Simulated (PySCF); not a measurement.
# NdH4O4 at 2 levels of theory: results, times and hardware

NdH4O4 has 9 atoms, and is taken here with a charge of −1 and with spin multiplicity 1. A run at the TPSSh level (109 basis functions) took 9.9 s in PySCF, on 2 threads of an Arm Neoverse V2, building on an earlier run. Every run below took under a minute.

Neighbour distances: Nd–O 2.18 Å, O–H 0.95 Å. Single points with forces, computed with PySCF 2.14.0. Settings: Nd lcecp-1-SVP with ECP49, O def2-SVP, H def2-SVP (109 functions); density fitting; 3 f electrons in the core, outside the multiplicity; started from an earlier run. Each run used 2 threads of an Arm Neoverse V2.
- revPBE: 6.8 s; energy −337.19059 hartree, HOMO–LUMO gap 3.97 eV
- TPSSh: 9.9 s; energy −337.23742 hartree, HOMO–LUMO gap 5.14 eV

No cost ratio is given, because of a start from an earlier run.

The TPSSh run was launched with `OMP_NUM_THREADS=2 python run.py`.

Each time is the wall time of a single run on a shared host, where other jobs can slow it. The results hold for the settings shown, and need not be converged.
